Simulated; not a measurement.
# C2H6BrGaS: results and run times by method

C2H6BrGaS has 11 atoms, and is taken here as neutral and with spin multiplicity 1. A run at the r²SCAN-D4/def2-SVP level (140 basis functions) needed 2.0 s, on 2 threads of an Intel Xeon 6975P-C (Granite Rapids). Every run below took under ten seconds.

Neighbour distances include: Ga–Br 2.73 Å, Ga–S 2.24 Å, C–Br 2.00 Å, Ga–C 2.03 to 2.06 Å. Single points, computed with an electronic-structure code. Each run used 2 threads of an Intel Xeon 6975P-C (Granite Rapids).
- r²SCAN-D4 (def2-SVP, 140 functions; no search from other starts): 2.0 s; energy −4976.23399 hartree, HOMO–LUMO gap 4.77 eV
- HF (STO-3G, 61 functions): 0.52 s; energy −4917.06226 hartree

No ratio is drawn from the two times, since the runs differ in settings.

The r²SCAN-D4/def2-SVP run was launched with `dft run input.yaml --threads 2 --pin off --max-ram 5220MiB --events-out events.jsonl --progress --plain --runs-dir runs`.

Each time is the wall time of a single run on a host shared with other jobs, which makes it rough. The program was a development build of December 2026, and later builds may differ in speed. Unless noted, its times include a search for a lower state from other starts. The results hold for the settings shown, and need not be converged.
